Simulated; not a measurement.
# C8H10Ni: results and run times by method

C8H10Ni has 19 atoms, and is taken here with a charge of +1 and with spin multiplicity 2. A run at the PBE0-D4/def2-TZVP level (353 basis functions) finished in 85 s, on 4 threads of an Arm Neoverse N1. Every run below took under five minutes.

Neighbour distances: Ni–C 1.93 to 2.17 Å, C–C 1.40 to 1.44 Å, C–H 1.09 to 1.10 Å. Single points, computed with an electronic-structure code. Settings: def2-TZVP (353 functions); unrestricted; no search from other starts. Hardware for each run: 4 threads of an Arm Neoverse N1.

| Method | Energy (hartree) | Wall time | Notes |
| --- | --- | --- | --- |
| PBE-D4 | −1818.45318 | 25 s | started from an earlier run |
| r²SCAN-D4 | −1818.89018 | 54 s | started from an earlier run |
| PBE0-D4 | −1818.45111 | 85 s |  |

No ratio to PBE-D4 is drawn for r²SCAN-D4 or PBE0-D4, because of different settings or a start from an earlier run.

The PBE0-D4 run was launched with `dft run in.yaml --threads 4 --pin off --events-out ev --progress --plain --max-ram 8704MiB`.

Times are wall-clock times, each measured once on a host shared with other jobs, which makes it rough. The times of the program are those of a development build of December 2026. The results hold for the settings shown, and need not be converged.
